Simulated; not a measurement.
What HF and r²SCAN cost for SnSiNH2F

SnSiNH2F (SMILES [F][Sn]1=[SiH][NH]1) has 6 atoms, and is taken here as neutral and with spin multiplicity 1. A run at the r²SCAN-D4/def2-SVP level (82 basis functions) finished in 1.4 s, on 2 threads of an AMD EPYC 7R43 (Zen 3).

Neighbour distances include: Sn–Si 2.62 Å, Sn–F 2.09 Å, Sn–N 2.24 Å, Si–N 1.68 Å. Single points, computed with an electronic-structure code. Hardware for each run: 2 threads of an AMD EPYC 7R43 (Zen 3).

Method     Basis                    Energy (hartree)  HOMO–LUMO gap (eV)  Wall time  Notes
r²SCAN-D4  def2-SVP (82 functions)  −659.37235        3.34                1.4 s      no search from other starts; core potential
HF         STO-3G (48 functions)    −6401.75544       –                   0.59 s

No cost ratio is given, since the runs differ in settings.

The r²SCAN-D4/def2-SVP run was launched with:
    dft run input.yaml --threads 2 --pin off --max-ram 4350MiB --events-out events.jsonl --progress --plain --runs-dir runs

Times are wall-clock times, each measured once on a host shared with other jobs, which makes it rough. The program was a development build of December 2026, and later builds may differ in speed. Unless noted, its times include a search for a lower state from other starts. Results belong to these settings; their convergence is not shown here.
